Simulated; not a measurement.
# The cost of calculations on Zr31CO64

The system is a supercell of composition Zr31CO64 with a charge of +1 per cell. A run at the HSE06 level (96 atoms, 1×1×1 k mesh) took 7.5 min, on 8 threads of an Intel Xeon Platinum 8488C (Sapphire Rapids), building on an earlier run.

Cell: 96 atoms, edges of 10.241, 10.241 and 10.568 Å, angles of 90°, 11.55 Å³ per atom. Single points with forces, run with an electronic-structure code. Settings: spin-polarised; total moment held. Each one ran with 8 threads of an Intel Xeon Platinum 8488C (Sapphire Rapids).
- PBE (plane waves to 420 eV with PAW (an earlier set); 2×2×2 shifted mesh; started from an earlier run; also populations, field gradients and analysis of states): 2.8 min; gap 0.72 eV, largest force 0.053 eV/Å, net moment 1.00 μB
- r²SCAN (plane waves to 500 eV with PAW (an earlier set); 1×1×1 mesh): 57 s; gap 1.12 eV, largest force 0.422 eV/Å, net moment 1.00 μB
- HSE06 (plane waves to 420 eV with PAW (an earlier set); 1×1×1 mesh; started from an earlier run; also populations, field gradients and analysis of states): 7.5 min; gap 2.15 eV, largest force 1.008 eV/Å, net moment 1.00 μB

No ratio to PBE is drawn for r²SCAN or HSE06, since the runs differ in settings.

The HSE06 run was launched with `dft run input.yaml --threads 8 --pin off --max-ram 19783MiB --backend cpu --events-out ev --progress --plain --runs-dir out`.

Each time is the wall time of a single run on a shared host, where other jobs can slow it. The program was a development build of December 2026, and later builds may differ in speed. With spin, its times can include a search for a lower state. Gaps lie between the cell's highest filled and lowest empty level on the k mesh. The results hold for the settings shown, and need not be converged.
